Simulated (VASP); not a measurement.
# How long does r²SCAN take for Pm?

The system is a crystal of composition Pm. A run at the r²SCAN level (2 atoms, 12×12×8 k mesh) needed 47 min in VASP, with 1 MPI rank on an Intel Xeon.

Cell: 2 atoms, space group P6_3/mmc, edges of 3.782, 3.782 and 6.031 Å, angles of 90°, 90° and 120°, 37.35 Å³ per atom. Single point with forces, stress and populations, computed with VASP 6.6.1. Settings: plane waves to 520 eV with PAW (Pm); a 6×6×4 k mesh; spin-polarised. PBE took 3.3 min with 1 MPI rank on an AMD EPYC 7R13 (Zen 3). Result: no gap, pressure 0.0 GPa, net moment 11.00 μB.

Another cell: 2 atoms, space group P6_3/mmc, edges of 3.785, 3.785 and 6.140 Å, angles of 90°, 90° and 120°, 38.08 Å³ per atom. Single point with forces, stress, populations and fields on a grid, computed with VASP 6.6.1. Settings: plane waves to 520 eV with PAW (Pm); a 12×12×8 k mesh; spin-polarised. r²SCAN took 47 min with 1 MPI rank on an Intel Xeon. Result: no gap, pressure 0.9 GPa, net moment 12.11 μB.

The time of r²SCAN includes a first step with PBE, which took 5.3 min.

Each step of the r²SCAN run was launched with `mpirun -np 1 vasp_std > vasp.out`.

Each time is the wall time of a single run on a host shared with other jobs, which makes it rough. Some runs may not have reached the lowest state. Results belong to these settings; their convergence is not shown here.
